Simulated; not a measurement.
# What PBE and PBE0 cost for C7H12F4O3S

C7H12F4O3S has 27 atoms, and is taken here with a charge of −1 and with spin multiplicity 2. A run at the PBE0-D4/def2-SVP level (274 basis functions) took 37 s, on 4 threads of an Intel Xeon at 2.6 GHz. Every run below took under a minute.

Neighbour distances include: S–O 1.46 to 1.62 Å, C–S 1.80 Å, C–F 1.35 to 1.37 Å, C–O 1.49 Å. Single points, run with an electronic-structure code. Settings: def2-SVP (274 functions); unrestricted; no search from other starts. Each one ran with 4 threads of an Intel Xeon at 2.6 GHz.
- PBE-D4 (started from an earlier run): 12 s; energy −1295.16217 hartree
- PBE0-D4: 37 s; energy −1295.20337 hartree

No cost ratio is given, since the runs differ in settings. The highest filled level lies above zero in at least one run, where the extra charge is then held only by the finite basis.

The PBE0-D4 run was launched with `dft run in.yaml --threads 4 --pin off --events-out ev --progress --plain --max-ram 6963MiB`.

Each time is the wall time of a single run on a host shared with other jobs, which makes it rough. The times of the program are those of a development build of December 2026. Results belong to these settings; their convergence is not shown here.
